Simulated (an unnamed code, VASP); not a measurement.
# What HSE06 cost for Zn8O7

The system is a supercell of composition Zn8O7. A relaxation of the atoms at the HSE06 level (15 atoms, 2×2×2 k mesh) finished in 1.9 min in the unnamed code, on 8 threads of an Intel Xeon at 2.7 GHz.

Starting cell: 15 atoms, edges of 5.222, 6.499 and 6.499 Å, angles of 120°, 90° and 90°, 12.73 Å³ per atom. Relaxation of the atoms, computed with the unnamed code. Further output: fields on a grid. Settings: plane waves to 420 eV with PAW; a 2×2×2 k mesh; no spin polarisation. HSE06 took 1.9 min on 8 threads of an Intel Xeon at 2.7 GHz. Result: gap 2.45 eV.

Another structure of this composition, at the start: 15 atoms, edges of 6.440, 5.577 and 5.200 Å, angles of 90°, 12.45 Å³ per atom. Relaxation of the atoms, run with VASP 6.6.1. Settings: plane waves to 520 eV with PAW (O, Zn); a 2×3×3 k mesh; no spin polarisation. PBEsol result: gap 1.47 eV.

A busy host probably lengthened the run of PBEsol.

The HSE06 run was launched with `dft run input.yaml --threads 8 --pin off --max-ram 20480MiB --backend cpu --events-out ev --progress --plain --runs-dir out`.

Each time is the wall time of a single run on a host shared with other jobs, which makes it rough. The times of the unnamed code are those of a development build of December 2026. Gaps lie between the cell's highest filled and lowest empty level on the k mesh. The results hold for the settings shown, and need not be converged.
